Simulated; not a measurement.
How long does HSE06 take for AuB32As32?

The system is a supercell of composition AuB32As32 with a charge of +1 per cell. A run at the HSE06 level (65 atoms, 1×1×1 shifted k mesh) finished in 16 s, on one NVIDIA GB200 GPU and 8 threads of an Arm Neoverse V2.

Cell: 65 atoms, edges of 9.536 Å, angles of 90°, 13.34 Å³ per atom. Single point with forces, populations and analysis of states, computed with an electronic-structure code. Settings: plane waves to 420 eV with PAW; a 1×1×1 shifted k mesh; no spin polarisation; symmetry off. HSE06 took 16 s on one NVIDIA GB200 GPU and 8 threads of an Arm Neoverse V2. Result: largest force 0.346 eV/Å.

At one k point in this cell, the results of HSE06 may be off.

Starting cell: 65 atoms, edges of 9.536 Å, angles of 90°, 13.34 Å³ per atom. Its atoms' positions may differ from those above. Relaxation of the atoms, run with an electronic-structure code. Further output: populations. Settings: plane waves to 420 eV with PAW; a 1×1×1 shifted k mesh; no spin polarisation; symmetry off. PBEsol took 9.3 s on one NVIDIA GB200 GPU and 8 threads of an Arm Neoverse V2. Result: gap 1.57 eV.

The HSE06 run was launched with:
    dft run in.yaml --threads 8 --pin off --max-ram 118750MiB --runs-dir r --events-out ev --progress --plain --backend cuda --devices 0, --max-vram 170GiB

Times are wall-clock times, each measured once on a shared host, where other jobs can slow it. Other jobs may have used the GPU too. The program was a development build of December 2026, and later builds may differ in speed. Gaps lie between the cell's highest filled and lowest empty level on the k mesh. The results hold for the settings shown, and need not be converged.
